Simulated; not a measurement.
# Timings for CH7ClGeSi: LDA, CCSD(T) and more

CH7ClGeSi (SMILES [SiH3][GeH2][CH2]Cl) has 11 atoms, and is taken here as neutral and with spin multiplicity 1. A run at the CCSD(T)/def2-TZVPP level (261 basis functions) finished in 75 s, on 4 threads of an Intel Xeon Platinum 8488C (Sapphire Rapids).

Neighbour distances include: Ge–Si 2.38 Å, Ge–C 1.97 Å, C–Cl 1.78 Å, Ge–H 1.54 Å. Single points, run with an electronic-structure code. Hardware for each run: 4 threads of an Intel Xeon Platinum 8488C (Sapphire Rapids).

| Method | Basis | Energy (hartree) | Correlation energy (hartree) | HOMO–LUMO gap (eV) | Dipole (D) | Wall time | Notes |
| --- | --- | --- | --- | --- | --- | --- | --- |
| LDA | def2-TZVPP (261 functions) | −2862.81446 | – | 5.70 | – | 0.90 s |  |
| revPBE-D4 | def2-TZVPP (261 functions) | −2868.74979 | – | 5.82 | – | 1.1 s |  |
| B97M-V | def2-TZVPP (261 functions) | −2868.46372 | – | 6.30 | – | 4.5 s |  |
| r²SCAN-D4 | def2-TZVPP (261 functions) | −2868.95180 | – | 6.33 | 1.50 | 2.5 s | also forces |
| BHLYP-D4 | def2-TZVPP (261 functions) | −2869.00679 | – | 9.90 | – | 2.3 s |  |
| HSE06-D4 | def2-TZVPP (261 functions) | −2868.44563 | – | 7.14 | – | 2.5 s |  |
| PBE0-D4 | def2-TZVPP (261 functions) | −2868.46313 | – | 7.92 | – | 2.1 s |  |
| PBE-QIDH | def2-TZVPP (261 functions) | −2867.95491 | – | – | – | 3.6 s | 20 frozen orbitals |
| MP2 | def2-QZVPP (496 functions) | −2866.90068 | −1.06180 | – | – | 16 s | 20 frozen orbitals |
| RPA@PBE | def2-TZVPP (261 functions) | −2867.00637 | −1.30028 | – | – | 2.9 s | 20 frozen orbitals |
| CCSD(T) | def2-TZVPP (261 functions) | −2866.62034 | −0.84694 | – | – | 75 s | 20 frozen orbitals |

On like hardware and at like settings, PBE-QIDH/def2-TZVPP took about 3.1 times as long as revPBE-D4/def2-TZVPP, RPA@PBE/def2-TZVPP about 2.5 times and CCSD(T)/def2-TZVPP about 65 times. No ratio to revPBE-D4/def2-TZVPP is drawn for r²SCAN-D4/def2-TZVPP or MP2/def2-QZVPP, since the runs differ in settings.

The CCSD(T)/def2-TZVPP run was launched with `dft run in.yaml --threads 4 --pin off --events-out ev --progress --plain --max-ram 10444MiB`.

Each time is the wall time of a single run on a host shared with other jobs, which makes it rough. The program was a development build of December 2026, and later builds may differ in speed. Unless noted, its times include a search for a lower state from other starts. The results hold for the settings shown, and need not be converged.
